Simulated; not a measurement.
# C3H9NOZn: results and run times by method

C3H9NOZn has 15 atoms, and is taken here as neutral and with spin multiplicity 1. A run at the r²SCAN-D4/def2-SVP level (146 basis functions) finished in 3.9 s, on 2 threads of an Arm Neoverse V2. Every run below took under ten seconds.

Neighbour distances include: Zn–N 1.88 Å, Zn–C 1.99 Å, C–C 1.32 to 1.50 Å, O–H 0.96 Å. No bond of normal length joins C3H7NZn and H2O, which come within 2.36 Å. Single points, computed with an electronic-structure code. Hardware for each run: 2 threads of an Arm Neoverse V2.

| Method | Basis | Energy (hartree) | HOMO–LUMO gap (eV) | Wall time | Notes |
| --- | --- | --- | --- | --- | --- |
| r²SCAN-D4 | def2-SVP (146 functions) | −2028.48372 | 4.61 | 3.9 s | no search from other starts |
| HF | STO-3G (52 functions) | −2002.22459 | – | 0.99 s |  |

No ratio is drawn from the two times, since the runs differ in settings.

The r²SCAN-D4/def2-SVP run was launched with `dft run input.yaml --threads 2 --pin off --max-ram 6090MiB --events-out events.jsonl --progress --plain --runs-dir runs`.

Each time is the wall time of a single run on a host shared with other jobs, which makes it rough. The program was a development build of December 2026, and later builds may differ in speed. Unless noted, its times include a search for a lower state from other starts. The results hold for the settings shown, and need not be converged.
